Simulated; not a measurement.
# The cost of calculations on SnF3

The system is a crystal of composition SnF3. A relaxation of cell and atoms at the r²SCAN level (4 atoms, 6×6×4 k mesh) needed 32 s, on 1 thread of a virtual AMD Turin (Zen 5). Every run below took under a minute.

Starting cell: 4 atoms, space group P6/mmm, edges of 4.336, 4.336 and 4.576 Å, angles of 90°, 90° and 120°, 18.63 Å³ per atom. Relaxations of cell and atoms, run with an electronic-structure code. Settings: a 6×6×4 k mesh; no spin polarisation.

| Method | Basis | Relaxed volume (Å³/atom) | Gap (eV) | Wall time | Hardware |
| --- | --- | --- | --- | --- | --- |
| PBE | PAW, 420 eV | 15.64 | none | 16 s | 1 thread, Arm Neoverse V1 |
| r²SCAN | PAW, 500 eV | 14.94 | none | 32 s | 1 thread, virtual AMD Turin (Zen 5) |

No ratio is drawn from the two times, since the runs differ in hardware and settings.

The r²SCAN run was launched with `dft run input.yaml --threads 1 --pin off --max-ram 3072MiB --backend cpu --events-out ev --progress --plain --runs-dir out`.

Each time is the wall time of a single run on a shared host, where other jobs can slow it. The program was a development build of December 2026, and later builds may differ in speed. The results hold for the settings shown, and need not be converged.
